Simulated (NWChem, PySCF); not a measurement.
Timings for SiNH4Se: B3LYP and more

SiNH4Se (SMILES N[SiH][SeH]) has 7 atoms, and is taken here as neutral and with spin multiplicity 2. A run at the B3LYP/6-31G* level (77 basis functions) took 48 s in NWChem, on 1 thread of an AMD EPYC 7R13 (Zen 3).

Neighbour distances include: Si–Se 2.31 Å, Si–N 1.72 Å, Se–H 1.44 Å, Si–H 1.47 Å. Single points with forces, run with NWChem 7.3.0. Settings: unrestricted. Each one ran with 1 thread of an AMD EPYC 7R13 (Zen 3).

Method  Basis                  Energy (hartree)  Dipole (D)  Wall time  Notes
HF      3-21G (52 functions)   −2732.33770       3.03        5.4 s
B3LYP   6-31G* (77 functions)  −2747.94659       2.32        48 s       Cartesian functions

No ratio is drawn from the two times, since the runs differ in settings.

The geometry is the same as above. Single point, computed with PySCF 2.14.0. Settings: cc-pV(T+d)Z (168 functions); unrestricted PBE. Result: energy −2747.71345 hartree, dipole 2.00 D.

The B3LYP/6-31G* run was launched with:
    nwchem mymol.nw > mymol.out

Each time is the wall time of a single run on a shared host, where other jobs can slow it. Results belong to these settings; their convergence is not shown here.
